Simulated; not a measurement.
# C3H7BO at 11 levels of theory: results, times and hardware

C3H7BO (SMILES CB1CCO1) has 12 atoms, and is taken here as neutral and with spin multiplicity 1. A run at the CCSD(T)/def2-TZVPP level (253 basis functions) needed 2.6 min, on 4 threads of an Arm Neoverse V1. Every run below took under five minutes.

Neighbour distances include: C–O 1.45 Å, B–O 1.37 Å, C–C 1.53 Å, B–C 1.55 to 1.59 Å. Single points, computed with an electronic-structure code. Each one ran with 4 threads of an Arm Neoverse V1.

| Method | Basis | Energy (hartree) | Correlation energy (hartree) | HOMO–LUMO gap (eV) | Dipole (D) | Wall time | Notes |
| --- | --- | --- | --- | --- | --- | --- | --- |
| BLYP-D4 | def2-TZVPP (253 functions) | −218.64363 | – | 6.20 | – | 2.3 s |  |
| revPBE-D4 | def2-TZVPP (253 functions) | −218.67792 | – | 6.19 | – | 2.0 s |  |
| B97M-V | def2-TZVPP (253 functions) | −218.71551 | – | 6.93 | – | 9.0 s |  |
| r²SCAN-D4 | def2-TZVPP (253 functions) | −218.59350 | – | 6.80 | 1.36 | 5.0 s | also forces |
| HSE06-D4 | def2-TZVPP (253 functions) | −218.45273 | – | 7.78 | – | 2.9 s |  |
| PBE0-D4 | def2-TZVPP (253 functions) | −218.46577 | – | 8.58 | – | 2.6 s |  |
| r²SCANh-D4 | def2-TZVPP (253 functions) | −218.58466 | – | 7.67 | – | 4.7 s |  |
| B2PLYP | def2-TZVPP (253 functions) | −218.53277 | – | – | – | 5.0 s | 5 frozen orbitals |
| MP2 | def2-QZVPP (495 functions) | −218.25245 | −0.90096 | – | – | 25 s | 5 frozen orbitals |
| RPA@PBE | def2-TZVPP (253 functions) | −218.67802 | −1.38625 | – | – | 6.0 s | 5 frozen orbitals |
| CCSD(T) | def2-TZVPP (253 functions) | −218.26023 | −0.91884 | – | – | 2.6 min | 5 frozen orbitals |

With matching settings and hardware, B2PLYP/def2-TZVPP took about 2.2 times as long as BLYP-D4/def2-TZVPP, RPA@PBE/def2-TZVPP about 2.6 times and CCSD(T)/def2-TZVPP about 67 times. No ratio to BLYP-D4/def2-TZVPP is drawn for r²SCAN-D4/def2-TZVPP or MP2/def2-QZVPP, since the runs differ in settings.

The CCSD(T)/def2-TZVPP run was launched with `dft run in.yaml --threads 4 --pin off --events-out ev --progress --plain --max-ram 10444MiB`.

Each time is the wall time of a single run on a host shared with other jobs, which makes it rough. The times of the program are those of a development build of December 2026. Unless noted, its times include a search for a lower state from other starts. Results belong to these settings; their convergence is not shown here.
